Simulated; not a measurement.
# The cost of calculations on SnSiPH3

SnSiPH3 (SMILES [Si-]1=[SnH][PH2+]1) has 6 atoms, and is taken here as neutral and with spin multiplicity 1. A run at the r²SCAN-D4/def2-SVP level (77 basis functions) finished in 3.3 s, on 1 thread of an Intel Xeon Platinum 8259CL (Cascade Lake).

Neighbour distances include: Sn–P 2.74 Å, Sn–Si 2.60 Å, Si–P 2.37 Å, Sn–H 1.83 Å. Single points, computed with an electronic-structure code. Each run used 1 thread of an Intel Xeon Platinum 8259CL (Cascade Lake).

| Method | Basis | Energy (hartree) | HOMO–LUMO gap (eV) | Wall time | Notes |
| --- | --- | --- | --- | --- | --- |
| r²SCAN-D4 | def2-SVP (77 functions) | −846.70715 | 1.29 | 3.3 s | no search from other starts; core potential |
| HF | STO-3G (48 functions) | −6587.43935 | – | 1.2 s |  |

No cost ratio is given, since the runs differ in settings.

The r²SCAN-D4/def2-SVP run was launched with `dft run input.yaml --threads 1 --pin off --max-ram 2610MiB --events-out events.jsonl --progress --plain --runs-dir runs`.

Times are wall-clock times, each measured once on a shared host, where other jobs can slow it. The times of the program are those of a development build of December 2026. Unless noted, its times include a search for a lower state from other starts. The results hold for the settings shown, and need not be converged.
